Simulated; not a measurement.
# C2H9OPSi at 2 levels of theory: results, times and hardware

C2H9OPSi has 14 atoms, and is taken here with a charge of +1 and with spin multiplicity 2. A run at the B2GP-PLYP/def2-mTZVPP level (161 basis functions) took 16 s, on 4 threads of an Arm Neoverse V2.

Neighbour distances include: Si–P 2.26 Å, Si–O 1.65 Å, Si–C 1.86 Å, C–O 1.41 Å. Single points, run with an electronic-structure code. Settings: unrestricted. Hardware for each run: 4 threads of an Arm Neoverse V2.

| Method | Basis | Energy (hartree) | Wall time | Notes |
| --- | --- | --- | --- | --- |
| B97M-V | def2-mTZVP (133 functions) | −787.27600 | 12 s |  |
| B2GP-PLYP | def2-mTZVPP (161 functions) | −786.93407 | 16 s | 13 frozen orbitals |

No cost ratio is given, since the runs differ in settings.

The B2GP-PLYP/def2-mTZVPP run was launched with `dft run in.yaml --threads 4 --pin off --events-out ev --progress --plain --max-ram 10444MiB`.

Times are wall-clock times, each measured once on a shared host, where other jobs can slow it. The times of the program are those of a development build of December 2026. Unless noted, its times include a search for a lower state from other starts. Results belong to these settings; their convergence is not shown here.
